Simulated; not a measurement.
# The cost of calculations on C3H5NOSi

C3H5NOSi (SMILES N#CC=C[SiH2]O) has 11 atoms, and is taken here as neutral and with spin multiplicity 3, which need not be its ground state. A run at the PBE0/def2-SVPD level (167 basis functions) took 7.8 s, on 2 threads of an Arm Neoverse V1. Every run below took under ten seconds.

Neighbour distances include: Si–O 1.67 Å, Si–C 1.87 Å, C–N 1.16 Å, C–C 1.35 to 1.43 Å. Single point, computed with an electronic-structure code. Settings: def2-SVPD (167 functions); unrestricted. PBE0 took 7.8 s on 2 threads of an Arm Neoverse V1. Result: energy −535.99944 hartree.

Another geometry was used too. Neighbour distances include: Si–O 1.63 Å, Si–C 1.88 Å, C–N 1.15 Å, C–C 1.33 to 1.41 Å. Single point, run with an electronic-structure code. Settings: def2-SVP (113 functions); unrestricted; no search from other starts. r²SCAN-D4 took 4.8 s on 2 threads of an Arm Neoverse V1. Result: energy −536.22108 hartree.

The PBE0/def2-SVPD run was launched with `dft run input.yaml --threads 2 --pin off --max-ram 4350MiB --events-out events.jsonl --progress --plain --runs-dir runs`.

Each time is the wall time of a single run on a host shared with other jobs, which makes it rough. The times of the program are those of a development build of December 2026. Unless noted, its times include a search for a lower state from other starts. The results hold for the settings shown, and need not be converged.
